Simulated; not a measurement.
# How long does CCSD(T) take for SnN2H4Cl2?

SnN2H4Cl2 (SMILES N[NH][SnH]([Cl])[Cl]) has 9 atoms, and is taken here as neutral and with spin multiplicity 3, which need not be its ground state. A run at the CCSD(T)/def2-SVP level (110 basis functions) finished in 71 s, on 2 threads of an Arm Neoverse V1. Every run below took under five minutes.

Neighbour distances include: Sn–Cl 2.39 to 2.43 Å, Sn–N 2.46 Å, N–N 1.31 Å, Sn–H 1.80 Å. Single points, run with an electronic-structure code. Settings: unrestricted; core potential. Hardware for each run: 2 threads of an Arm Neoverse V1.
- MP2 (def2-TZVPP, 252 functions; 16 frozen orbitals): 17 s; energy −1244.75727 hartree, correlation energy −1.09128 hartree
- CCSD(T) (def2-SVP, 110 functions; 16 frozen orbitals): 71 s; energy −1243.96861 hartree, correlation energy −0.75829 hartree

No ratio is drawn from the two times, since the runs differ in settings.

The CCSD(T)/def2-SVP run was launched with `dft run input.yaml --threads 2 --pin off --max-ram 5220MiB --events-out events.jsonl --progress --plain --runs-dir runs`.

Each time is the wall time of a single run on a shared host, where other jobs can slow it. The times of the program are those of a development build of December 2026. Unless noted, its times include a search for a lower state from other starts. Results belong to these settings; their convergence is not shown here.
